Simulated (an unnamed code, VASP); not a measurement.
How long does r²SCAN take for NaSbF6?

The system is a periodic cell of composition NaSbF6. A relaxation of the atoms at the r²SCAN level (32 atoms, 3×3×3 k mesh) needed 2.7 min in the unnamed code, on 4 threads of an Arm Neoverse N1.

Starting cell: 32 atoms, space group Pa-3, edges of 8.180 Å, angles of 90°, 17.10 Å³ per atom. Relaxations of the atoms, computed with the unnamed code. Further output: populations and field gradients. Settings: a 3×3×3 k mesh; no spin polarisation. Each one ran with 4 threads of an Arm Neoverse N1.

Method  Basis        Gap (eV)  Wall time
PBE     PAW, 420 eV  5.14      1.8 min
r²SCAN  PAW, 500 eV  6.35      2.7 min

No cost ratio is given, since the runs differ in settings.

Another cell: 32 atoms, edges of 8.180 Å, angles of 90°, 17.10 Å³ per atom. Single points with forces and stress, run with VASP 6.6.1. Settings: a 3×3×3 k mesh; no spin polarisation.

Method  Basis                       Gap (eV)  Pressure (GPa)  Largest force (eV/Å)  Hardware                                             Notes
PBE     PAW (F, Na_pv, Sb), 520 eV  5.04      3.6             0.020                 1 MPI rank, Intel Xeon 6975P-C (Granite Rapids)
r²SCAN  PAW (F, Na_pv, Sb), 580 eV  5.88      −0.6            0.483                 1 × NVIDIA H100 + 1 MPI rank, AMD EPYC 7R13 (Zen 3)  also field gradients

The r²SCAN (unnamed code) run was launched with:
    dft run input.yaml --threads 4 --pin off --max-ram 8192MiB --backend cpu --events-out ev --progress --plain --runs-dir out

Times are wall-clock times, each measured once on a host shared with other jobs, which makes it rough. The unnamed code was a development build of December 2026, and later builds may differ in speed. Gaps are read on the k mesh, which can miss the band edges. The results hold for the settings shown, and need not be converged.
